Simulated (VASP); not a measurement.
# The cost of calculations on CeCl3

The system is a crystal of composition CeCl3. A run at the r²SCAN level (4 atoms, 6×6×6 k mesh) took 19 min in VASP, with 1 MPI rank on an AMD EPYC (Zen 5).

Cell: 4 atoms, space group Pm-3m, edges of 5.534 Å, angles of 90°, 42.38 Å³ per atom. Single points, run with VASP 6.6.1. Settings: a 6×6×6 k mesh.

| Method | Basis | Gap (eV) | Pressure (GPa) | Net moment (μB) | Wall time | Hardware | Notes |
| --- | --- | --- | --- | --- | --- | --- | --- |
| PBE | PAW (Ce, Cl), 500 eV | none | −0.3 | – | 50 s | 1 MPI rank, Intel Xeon | no spin polarisation |
| r²SCAN | PAW (Ce, Cl), 800 eV | none | −0.4 | 1.00 | 19 min | 1 MPI rank, AMD EPYC (Zen 5) | spin-polarised; also populations and fields on a grid |

No cost ratio is given, since the runs differ in hardware and settings. The time of r²SCAN includes a first step with PBE, which took 5.1 min.

Each step of the r²SCAN run was launched with `mpirun -np 1 vasp_std > vasp.out`.

Each time is the wall time of a single run on a shared host, where other jobs can slow it. Some runs may not have reached the lowest state. Results belong to these settings; their convergence is not shown here.
